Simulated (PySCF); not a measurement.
# C9H9NS: results and run times by method

C9H9NS (SMILES CCc1csc2cnccc12) has 20 atoms, and is taken here as neutral and with spin multiplicity 1. An NMR calculation at the PBE0/pcSseg-1 level (239 basis functions) needed 2.6 min in PySCF, on 1 thread of an Intel Xeon at 2.5 GHz.

Neighbour distances: C–S 1.73 to 1.74 Å, C–N 1.32 to 1.34 Å, C–C 1.37 to 1.53 Å, C–H 1.09 to 1.10 Å. NMR calculations, computed with PySCF 2.14.0 (with in-house routines). Settings: density fitting.
- PBE0 (pcSseg-1, 239 functions; continuum solvent, dimethylsulfoxide): 2.6 min on 1 thread of an Intel Xeon at 2.5 GHz; mean C shielding 69.1 ppm, mean H shielding 26.39 ppm, HOMO–LUMO gap 5.33 eV
- ωB97X-D (pcSseg-2, 529 functions): 2.2 min on 2 threads of an Intel Xeon 6975P-C (Granite Rapids); mean C shielding 64.3 ppm, mean H shielding 26.56 ppm, HOMO–LUMO gap 8.64 eV

No cost ratio is given, since the runs differ in hardware and settings.

Each time is the wall time of a single run on a shared host, where other jobs can slow it. The results hold for the settings shown, and need not be converged.
